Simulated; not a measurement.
# The cost of calculations on LiGeNH3F

LiGeNH3F has 7 atoms, and is taken here as neutral and with spin multiplicity 1. A run at the r²SCAN-D4/def2-SVP level (84 basis functions) finished in 1.5 s, on 2 threads of an Arm Neoverse V2.

Neighbour distances include: Ge–F 1.87 Å, Ge–N 1.81 Å, Li–Ge 2.79 Å, Li–F 1.85 Å. Single points, run with an electronic-structure code. Each one ran with 2 threads of an Arm Neoverse V2.

| Method | Basis | Energy (hartree) | Wall time | Notes |
| --- | --- | --- | --- | --- |
| r²SCAN-D4 | def2-SVP (84 functions) | −2240.46818 | 1.5 s | no search from other starts |
| HF | STO-3G (36 functions) | −2212.64955 | 0.15 s |  |

No ratio is drawn from the two times, since the runs differ in settings.

The r²SCAN-D4/def2-SVP run was launched with `dft run input.yaml --threads 2 --pin off --max-ram 4350MiB --events-out events.jsonl --progress --plain --runs-dir runs`.

Each time is the wall time of a single run on a host shared with other jobs, which makes it rough. The program was a development build of December 2026, and later builds may differ in speed. Unless noted, its times include a search for a lower state from other starts. Results belong to these settings; their convergence is not shown here.
